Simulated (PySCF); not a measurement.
What PBE0 and B3LYP cost for B2H2S2Br4

B2H2S2Br4 has 10 atoms, and is taken here as neutral and with spin multiplicity 1. An NMR calculation at the B3LYP/pcSseg-1 level (256 basis functions) took 91 s in PySCF, on 1 thread of an Arm Neoverse V1.

Neighbour distances: B–Br 1.96 Å, B–S 1.99 Å, S–H 1.35 Å. NMR calculations, run with PySCF 2.14.0 (with in-house routines). Settings: pcSseg-1 (256 functions); density fitting. Hardware for each run: 1 thread of an Arm Neoverse V1.

Method  Mean H shielding (ppm)  HOMO–LUMO gap (eV)  Wall time  Notes
B3LYP   26.58                   6.37                91 s
PBE0    26.27                   6.81                1.9 min    also field gradients and fields on a grid

No cost ratio is given, since the runs differ in settings.

Each time is the wall time of a single run on a shared host, where other jobs can slow it. The results hold for the settings shown, and need not be converged.
